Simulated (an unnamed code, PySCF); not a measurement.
How long does CCSD(T) take for C4H12BN2?

C4H12BN2 has 19 atoms, and is taken here as neutral and with spin multiplicity 2. A run at the CCSD(T)/def2-SVP level (158 basis functions) needed 29 min in PySCF, on 4 threads of an Intel Xeon Platinum 8488C (Sapphire Rapids).

Neighbour distances: C–N 1.44 Å, B–N 1.41 Å, C–H 1.10 to 1.11 Å. Single points, run with the unnamed code. Settings: def2-TZVPP; unrestricted.

Method     Energy (hartree)  Dipole (D)  Notes
LDA        −291.40407        1.65        also forces
PBE-D4     −293.70412        1.54        also forces
B97M-V     −294.08268        1.44        also forces
r²SCAN-D4  −293.91669        1.46        also forces
B3LYP-D4   −294.13048        1.46        also forces
PBE0-D4    −293.74362        1.48        also forces
ωB97M-V    −293.93609        1.50        also forces
PBE-QIDH   −293.68809        –
MP2        −293.33876        –
CCSD(T)    −293.45448        –

No ratio to PBE-D4 is drawn for the higher levels, because of different hardware or settings or searches for a lower state.

The geometry is the same as above. Single points, run with PySCF 2.14.0. Settings: unrestricted; density fitting. Each one ran with 4 threads of an Intel Xeon Platinum 8488C (Sapphire Rapids).

Method     Basis                       Energy (hartree)  Correlation energy (hartree)  Dipole (D)  Wall time  Notes
PBE-D4     def2-TZVPP (385 functions)  −293.70432        –                             1.54        66 s
r²SCAN-D4  def2-TZVPP (385 functions)  −293.91688        –                             1.46        2.6 min
ωB97M-V    def2-TZVPP (385 functions)  −293.93626        –                             1.50        4.0 min
PBE-QIDH   def2-TZVPP (385 functions)  −293.68798        –                             –           8.6 min    7 frozen orbitals
MP2        def2-TZVPP (385 functions)  −293.33836        −1.20066                      –           4.2 min    7 frozen orbitals
CCSD(T)    def2-SVP (158 functions)    −292.90979        −1.09157                      –           29 min     7 frozen orbitals

With matching settings and hardware, ωB97M-V/def2-TZVPP took about 3.6 times as long as PBE-D4/def2-TZVPP, PBE-QIDH/def2-TZVPP about 7.8 times and MP2/def2-TZVPP about 3.8 times. No ratio to PBE-D4/def2-TZVPP is drawn for CCSD(T)/def2-SVP, since the runs differ in settings.

The CCSD(T)/def2-SVP run was launched with:
    python input.py

Times are wall-clock times, each measured once on a host shared with other jobs, which makes it rough. Results belong to these settings; their convergence is not shown here.
